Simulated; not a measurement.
# Timings for CLiMgN: HF and r²SCAN

CLiMgN has 4 atoms, and is taken here as neutral and with spin multiplicity 1. A run at the r²SCAN-D4/def2-SVP level (55 basis functions) needed 2.8 s, on 1 thread of an Intel Xeon at 2.5 GHz (Skylake/Cascade Lake). Every run below took under ten seconds.

Neighbour distances: Mg–C 2.25 Å, C–N 1.21 Å, Li–N 1.74 Å, Li–C 2.43 Å. Single points, computed with an electronic-structure code. Hardware for each run: 1 thread of an Intel Xeon at 2.5 GHz (Skylake/Cascade Lake).
- r²SCAN-D4 (def2-SVP, 55 functions; no search from other starts): 2.8 s; energy −300.19235 hartree
- HF (STO-3G, 24 functions): 0.46 s; energy −295.46611 hartree

No cost ratio is given, since the runs differ in settings.

The r²SCAN-D4/def2-SVP run was launched with `dft run input.yaml --threads 1 --pin off --max-ram 2610MiB --events-out events.jsonl --progress --plain --runs-dir runs`.

Each time is the wall time of a single run on a shared host, where other jobs can slow it. The program was a development build of December 2026, and later builds may differ in speed. Unless noted, its times include a search for a lower state from other starts. The results hold for the settings shown, and need not be converged.
